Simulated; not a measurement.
# What HF and r²SCAN cost for C2H2F2Ga

C2H2F2Ga has 7 atoms, and is taken here with a charge of +1 and with spin multiplicity 1. A run at the r²SCAN-D4/def2-SVP level (98 basis functions) finished in 1.8 s, on 1 thread of an Intel Xeon Platinum 8488C (Sapphire Rapids).

Neighbour distances include: Ga–F 1.71 to 2.20 Å, C–F 1.34 Å, C–C 1.19 Å, Ga–H 1.51 Å. Single points, computed with an electronic-structure code. Each run used 1 thread of an Intel Xeon Platinum 8488C (Sapphire Rapids).

| Method | Basis | Energy (hartree) | HOMO–LUMO gap (eV) | Wall time | Notes |
| --- | --- | --- | --- | --- | --- |
| r²SCAN-D4 | def2-SVP (98 functions) | −2200.95620 | 3.38 | 1.8 s | no search from other starts |
| HF | STO-3G (40 functions) | −2172.63021 | – | 0.28 s |  |

No ratio is drawn from the two times, since the runs differ in settings.

The r²SCAN-D4/def2-SVP run was launched with `dft run input.yaml --threads 1 --pin off --max-ram 2610MiB --events-out events.jsonl --progress --plain --runs-dir runs`.

Each time is the wall time of a single run on a shared host, where other jobs can slow it. The program was a development build of December 2026, and later builds may differ in speed. Unless noted, its times include a search for a lower state from other starts. Results belong to these settings; their convergence is not shown here.
